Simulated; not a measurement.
Timings for Sr32HO31: PBEsol and HSE06

The system is a supercell of composition Sr32HO31. A run at the HSE06 level (64 atoms, 1×1×1 shifted k mesh) finished in 48 s, on one NVIDIA GB300 GPU and 8 threads of an Arm Neoverse V2. Every run below took under a minute.

Cell: 64 atoms, edges of 10.245 Å, angles of 90°, 16.80 Å³ per atom. Single point with forces, populations and analysis of states, computed with an electronic-structure code. Settings: plane waves to 420 eV with PAW; a 1×1×1 shifted k mesh; spin-polarised; symmetry off. HSE06 took 48 s on one NVIDIA GB300 GPU and 8 threads of an Arm Neoverse V2. Result: gap 0.35 eV, largest force 0.041 eV/Å, net moment 1.00 μB.

At one k point in this cell, the results of HSE06 may be off.

Starting cell: 64 atoms, edges of 10.245 Å, angles of 90°, 16.80 Å³ per atom. Its atoms' positions may differ from those above. Relaxation of the atoms, computed with an electronic-structure code. Further output: populations. Settings: plane waves to 420 eV with PAW; a 1×1×1 shifted k mesh; spin-polarised; symmetry off. PBEsol took 8.0 s on one NVIDIA GB300 GPU and 8 threads of an Arm Neoverse V2. Result: gap 0.11 eV, net moment 1.00 μB.

The HSE06 run was launched with:
    dft run in.yaml --threads 8 --pin off --max-ram 118750MiB --runs-dir r --events-out ev --progress --plain --backend cuda --devices 0,

Times are wall-clock times, each measured once on a shared host, where other jobs can slow it. Other jobs may have used the GPU too. The times of the program are those of a development build of December 2026. With spin, its times can include a search for a lower state. Gaps lie between the cell's highest filled and lowest empty level on the k mesh. The results hold for the settings shown, and need not be converged.
